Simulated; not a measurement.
# What PBE and CCSD(T) cost for SiH6Te

SiH6Te (SMILES [SiH4].[TeH2]) has 8 atoms, and is taken here as neutral and with spin multiplicity 1. A run at the CCSD(T)/def2-TZVPPD level (209 basis functions) finished in 17 s, on 4 threads of an Intel Xeon 6975P-C (Granite Rapids). Every run below took under a minute.

Neighbour distances: Te–H 1.66 Å, Si–H 1.48 to 1.49 Å. No bond of normal length joins SiH4 and H2Te, which come within 3.62 Å. Single points, run with an electronic-structure code. Settings: core potential. Each run used 4 threads of an Intel Xeon 6975P-C (Granite Rapids).

| Method | Basis | Energy (hartree) | Correlation energy (hartree) | HOMO–LUMO gap (eV) | Wall time | Notes |
| --- | --- | --- | --- | --- | --- | --- |
| BLYP-D4 | def2-TZVPPD (209 functions) | −561.03960 | – | – | 0.90 s |  |
| PBE-D4 | def2-TZVPPD (209 functions) | −560.92626 | – | – | 0.80 s |  |
| B97M-V | def2-TZVPPD (209 functions) | −561.01532 | – | – | 2.7 s |  |
| r²SCAN-D4 | def2-TZVPPD (209 functions) | −561.17030 | – | – | 1.3 s |  |
| B3LYP-D4 | def2-TZVPPD (209 functions) | −561.22992 | – | – | 1.1 s |  |
| PBE0-D4 | def2-TZVPPD (209 functions) | −560.98057 | – | 5.81 | 1.1 s |  |
| ωB97M-V | def2-TZVPPD (209 functions) | −561.02160 | – | – | 2.9 s |  |
| B2PLYP | def2-TZVPPD (209 functions) | −560.79256 | – | – | 2.2 s | 9 frozen orbitals |
| MP2 | def2-QZVPPD (365 functions) | −560.21724 | −0.79546 | – | 6.0 s | 9 frozen orbitals |
| CCSD(T) | def2-TZVPPD (209 functions) | −560.07099 | −0.66034 | – | 17 s | 9 frozen orbitals |

On like hardware and at like settings, ωB97M-V/def2-TZVPPD took about 1.1 times as long as B97M-V/def2-TZVPPD, B2PLYP/def2-TZVPPD about 0.83 times and CCSD(T)/def2-TZVPPD about 6.3 times. A ratio under one can come from fewer iterations or a quieter host. No ratio to B97M-V/def2-TZVPPD is drawn for MP2/def2-QZVPPD, since the runs differ in settings.

The CCSD(T)/def2-TZVPPD run was launched with `dft run in.yaml --threads 4 --pin off --events-out ev --progress --plain --max-ram 9574MiB`.

Each time is the wall time of a single run on a shared host, where other jobs can slow it. The program was a development build of December 2026, and later builds may differ in speed. Unless noted, its times include a search for a lower state from other starts. Results belong to these settings; their convergence is not shown here.
